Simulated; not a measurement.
# How long does PBE0 take for Y6?

Y6 has 6 atoms, and is taken here with a charge of +1 and with spin multiplicity 2. A run at the PBE0-D4/def2-TZVP level (240 basis functions) took 84 s, on 4 threads of an Arm Neoverse V2, building on an earlier run. Every run below took under five minutes.

Neighbour distances: Y–Y 3.09 to 3.38 Å. Single points, computed with an electronic-structure code. Settings: def2-TZVP (240 functions); unrestricted; no search from other starts; core potential; started from an earlier run. Each one ran with 4 threads of an Arm Neoverse V2.
- PBE-D4 (also forces): 57 s; energy −229.65166 hartree
- r²SCAN-D4: 2.0 min; energy −229.66329 hartree
- PBE0-D4: 84 s; energy −229.51536 hartree

No ratio to PBE-D4 is drawn for r²SCAN-D4 or PBE0-D4, since the runs differ in settings. ⟨S²⟩ of the unrestricted determinant reaches 3.23, against 0.75 for a pure spin state.

The PBE0-D4 run was launched with `dft run in.yaml --threads 4 --pin off --events-out ev --progress --plain --max-ram 4787MiB`.

Times are wall-clock times, each measured once on a shared host, where other jobs can slow it. The program was a development build of December 2026, and later builds may differ in speed. Results belong to these settings; their convergence is not shown here.
